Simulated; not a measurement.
# What PBE and full CI cost for MgGeH

MgGeH has 3 atoms, and is taken here as neutral and with spin multiplicity 6, which need not be its ground state. A run at the full CI/6-31G level (44 basis functions) finished in 62 s, on 1 thread of an Arm Neoverse V2. Every run below took under five minutes.

Neighbour distances: Mg–Ge 2.49 Å, Ge–H 1.55 Å. Single points, run with an electronic-structure code.

| Method | Basis | Energy (hartree) | Correlation energy (hartree) | Wall time | Hardware | Notes |
| --- | --- | --- | --- | --- | --- | --- |
| PBE | cc-pVDZ (50 functions) | −2276.91412 | – | 10 s | 1 thread, AMD EPYC 7R13 (Zen 3) | unrestricted |
| r²SCAN | cc-pVDZ (50 functions) | −2277.32325 | – | 21 s | 1 thread, AMD EPYC 7R13 (Zen 3) | unrestricted |
| HF | cc-pVDZ (50 functions) | −2275.29879 | – | 2.3 s | 1 thread, AMD EPYC 7R13 (Zen 3) | unrestricted |
| B3LYP | cc-pVDZ (50 functions) | −2277.41078 | – | 20 s | 1 thread, AMD EPYC 7R13 (Zen 3) | unrestricted |
| PBE0 | cc-pVDZ (50 functions) | −2276.98998 | – | 16 s | 1 thread, AMD EPYC 7R13 (Zen 3) | unrestricted |
| ωB97M-V | cc-pVDZ (50 functions) | −2277.20549 | – | 36 s | 1 thread, AMD EPYC 7R13 (Zen 3) | unrestricted |
| B2PLYP | cc-pVDZ (50 functions) | −2276.81183 | – | 8.5 s | 1 thread, AMD EPYC 7R13 (Zen 3) | 19 frozen orbitals; unrestricted |
| RPA@PBE | cc-pVDZ (50 functions) | −2275.43621 | −0.16382 | 14 s | 1 thread, AMD EPYC 7R13 (Zen 3) | 19 frozen orbitals; unrestricted |
| SC-NEVPT2(5,10) | 6-31G (44 functions) | −2274.99732 | – | 7.5 s | 1 thread, Arm Neoverse V2 | frozen core; restricted open-shell |
| CCSD(T) | cc-pVDZ (50 functions) | −2275.37736 | −0.07856 | 6.0 s | 1 thread, AMD EPYC 7R13 (Zen 3) | 19 frozen orbitals; unrestricted |
| CCSDT(Q) | cc-pVDZ (50 functions) | −2275.37809 | −0.07930 | 12 s | 1 thread, AMD EPYC 7R13 (Zen 3) | 19 frozen orbitals; unrestricted |
| CCSDTQ | cc-pVDZ (50 functions) | −2275.37810 | −0.07931 | 16 s | 1 × NVIDIA H100 + 2 threads, AMD EPYC 7R13 (Zen 3) | 19 frozen orbitals; unrestricted |
| full CI | 6-31G (44 functions) | −2275.00998 | – | 62 s | 1 thread, Arm Neoverse V2 | 19 frozen orbitals; restricted open-shell |

No ratio to PBE/cc-pVDZ is drawn for the higher levels, because of different hardware or settings or searches for a lower state. CCSDTQ/cc-pVDZ lies 0.74 millihartree below CCSD(T)/cc-pVDZ. A busy host probably lengthened the run of CCSDTQ/cc-pVDZ.

The full CI/6-31G run was launched with `dft run in.yaml --threads 1 --pin off --events-out ev --progress --plain --max-ram 2393MiB`.

Times are wall-clock times, each measured once on a host shared with other jobs, which makes it rough. Other jobs may have used the GPU too. The program was a development build of December 2026, and later builds may differ in speed. Unless noted, its times include a search for a lower state from other starts. Results belong to these settings; their convergence is not shown here.
